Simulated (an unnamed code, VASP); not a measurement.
# What r²SCAN cost for V20

The system is an interface cell of composition V20. A relaxation of the atoms and part of the cell at the r²SCAN+rVV10 level (20 atoms, 14×14×4 k mesh) finished in 28 min in the unnamed code, on 4 threads of an Arm Neoverse V2.

Starting cell: 20 atoms, edges of 2.977, 4.937 and 18.982 Å, angles of 90°, 90° and 107.5°. Relaxation of the atoms and part of the cell, computed with the unnamed code. Settings: plane waves to 500 eV with PAW (an earlier set); a 14×14×4 k mesh; no spin polarisation. r²SCAN+rVV10 took 28 min on 4 threads of an Arm Neoverse V2. Result: no gap.

Another structure of this composition: 20 atoms, edges of 4.239, 4.970 and 12.734 Å, angles of 90°. Single point with forces and stress, run with VASP 6.6.1. Settings: plane waves to 400 eV with PAW (V_sv); an 8×8×4 k mesh; no spin polarisation; PBE. Result: no gap, largest force 0.046 eV/Å.

The r²SCAN+rVV10 run was launched with `dft run input.yaml --threads 4 --pin off --max-ram 10240MiB --backend cpu --events-out ev --progress --plain --runs-dir out`.

Times are wall-clock times, each measured once on a shared host, where other jobs can slow it. The times of the unnamed code are those of a development build of December 2026. The results hold for the settings shown, and need not be converged.
